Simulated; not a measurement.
The cost of calculations on NaLaF4

The system is a periodic cell of composition NaLaF4. A run at the HSE06 level (18 atoms, 4×2×2 k mesh) finished in 2.0 min, on one NVIDIA H100 GPU and 4 threads of an AMD EPYC 7R13 (Zen 3). Every run below took under five minutes.

Cell: 18 atoms, space group P1, edges of 6.153, 7.221 and 7.237 Å, angles of 63.8°, 64.9° and 64.9°, 13.89 Å³ per atom. Single points with forces, stress and bands on a path, run with an electronic-structure code. Settings: no spin polarisation. Each one ran with one NVIDIA H100 GPU and 4 threads of an AMD EPYC 7R13 (Zen 3).

Method  Basis        k mesh  Gap (eV)  Pressure (GPa)  Largest force (eV/Å)  Wall time  Notes
PBE     PAW, 420 eV  6×4×4   6.40      2.6             0.041                 14 s       also fields on a grid
r²SCAN  PAW, 500 eV  6×4×4   7.26      0.0             0.001                 15 s
HSE06   PAW, 420 eV  4×2×2   9.39      0.4             0.115                 2.0 min
PBE0    PAW, 420 eV  4×2×2   10.16     0.4             0.113                 2.2 min

No ratio to PBE is drawn for r²SCAN, HSE06 or PBE0, since the runs differ in settings.

Starting cell: 18 atoms, space group P1, edges of 6.255, 7.317 and 7.333 Å, angles of 63.4°, 64.8° and 64.9°, 14.44 Å³ per atom. Relaxation of cell and atoms, run with an electronic-structure code. Further output: fields on a grid. Settings: plane waves to 500 eV with PAW; a 4×4×4 k mesh; no spin polarisation. r²SCAN took 50 s on one NVIDIA H100 GPU and 4 threads of an AMD EPYC 7R13 (Zen 3). Result: relaxed volume 13.89 Å³/atom, gap 7.26 eV.

Times are wall-clock times, each measured once on a shared host, where other jobs can slow it. Other jobs may have used the GPU too. The times of the program are those of a development build of December 2026. Gaps are read on the k mesh, which can miss the band edges. Results belong to these settings; their convergence is not shown here.
